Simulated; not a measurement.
# How long does CCSD(T) take for C2H8BrNSi?

C2H8BrNSi (SMILES C[SiH](N)CBr) has 13 atoms, and is taken here as neutral and with spin multiplicity 1. A run at the CCSD(T)/def2-SVP level (132 basis functions) needed 10 s, on 2 threads of an Intel Xeon 6975P-C (Granite Rapids).

Neighbour distances include: C–Br 1.95 Å, Si–N 1.73 Å, Si–C 1.87 to 1.89 Å, Si–H 1.50 Å. Single points, run with an electronic-structure code. Hardware for each run: 2 threads of an Intel Xeon 6975P-C (Granite Rapids).

| Method | Basis | Energy (hartree) | Correlation energy (hartree) | Wall time | Notes |
| --- | --- | --- | --- | --- | --- |
| MP2 | def2-TZVPP (295 functions) | −2997.28034 | −0.97059 | 6.6 s | 17 frozen orbitals |
| CCSD(T) | def2-SVP (132 functions) | −2996.59505 | −0.86501 | 10 s | 17 frozen orbitals |

No ratio is drawn from the two times, since the runs differ in settings.

Another geometry was used too. Neighbour distances include: C–Br 1.95 Å, Si–N 1.72 Å, Si–C 1.89 to 1.91 Å, Si–H 1.47 Å. Single point, run with an electronic-structure code. Settings: def2-SVP (132 functions); no search from other starts. r²SCAN-D4 took 1.4 s on 2 threads of an Intel Xeon 6975P-C (Granite Rapids). Result: energy −2998.85055 hartree, HOMO–LUMO gap 5.67 eV.

The CCSD(T)/def2-SVP run was launched with `dft run input.yaml --threads 2 --pin off --max-ram 5220MiB --events-out events.jsonl --progress --plain --runs-dir runs`.

Each time is the wall time of a single run on a host shared with other jobs, which makes it rough. The program was a development build of December 2026, and later builds may differ in speed. Unless noted, its times include a search for a lower state from other starts. The results hold for the settings shown, and need not be converged.
